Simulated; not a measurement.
# What PBE and CCSD(T) cost for C3H5BF2

C3H5BF2 has 11 atoms, and is taken here as neutral and with spin multiplicity 1. A run at the CCSD(T)/def2-TZVPP level (256 basis functions) finished in 70 s, on 8 threads of an Intel Xeon Platinum 8259CL (Cascade Lake). Every run below took under five minutes.

Neighbour distances: B–F 1.33 Å, C–C 1.34 to 1.49 Å, B–C 1.54 Å, C–H 1.09 to 1.10 Å. The geometry need not be a minimum. Single points, run with an electronic-structure code. Each one ran with 8 threads of an Intel Xeon Platinum 8259CL (Cascade Lake).

| Method | Basis | Energy (hartree) | Correlation energy (hartree) | HOMO–LUMO gap (eV) | Wall time | Notes |
| --- | --- | --- | --- | --- | --- | --- |
| BLYP-D4 | def2-TZVPP (256 functions) | −342.05459 | – | – | 1.5 s |  |
| PBE-D4 | def2-TZVPP (256 functions) | −341.73530 | – | – | 1.5 s |  |
| B97M-V | def2-TZVPP (256 functions) | −342.06938 | – | – | 4.0 s |  |
| r²SCAN-D4 | def2-TZVPP (256 functions) | −341.95371 | – | – | 2.1 s |  |
| HF | STO-3G (35 functions) | −335.67098 | – | – | 0.15 s |  |
| B3LYP-D4 | def2-TZVPP (256 functions) | −342.14653 | – | – | 1.4 s |  |
| PBE0-D4 | def2-TZVPP (256 functions) | −341.75677 | – | 6.78 | 1.6 s |  |
| ωB97M-V | def2-TZVPP (256 functions) | −342.00703 | – | – | 4.0 s |  |
| B2PLYP | def2-TZVPP (256 functions) | −341.88694 | – | – | 3.0 s | 6 frozen orbitals |
| MP2 | def2-QZVPP (492 functions) | −341.52624 | −1.16549 | – | 13 s | 6 frozen orbitals |
| RPA@PBE | def2-TZVPP (256 functions) | −341.98811 | −1.70627 | – | 2.9 s | 6 frozen orbitals |
| CCSD(T) | def2-TZVPP (256 functions) | −341.49774 | −1.15213 | – | 70 s | 6 frozen orbitals |

At the same numerical settings on the same kind of machine, B2PLYP/def2-TZVPP took about 2.0 times as long as PBE-D4/def2-TZVPP, RPA@PBE/def2-TZVPP about 1.9 times and CCSD(T)/def2-TZVPP about 47 times. No ratio to PBE-D4/def2-TZVPP is drawn for MP2/def2-QZVPP, since the runs differ in settings.

The CCSD(T)/def2-TZVPP run was launched with `dft run in.yaml --threads 8 --pin off --events-out ev --progress --plain --max-ram 19148MiB`.

Times are wall-clock times, each measured once on a shared host, where other jobs can slow it. The times of the program are those of a development build of December 2026. Unless noted, its times include a search for a lower state from other starts. The results hold for the settings shown, and need not be converged.
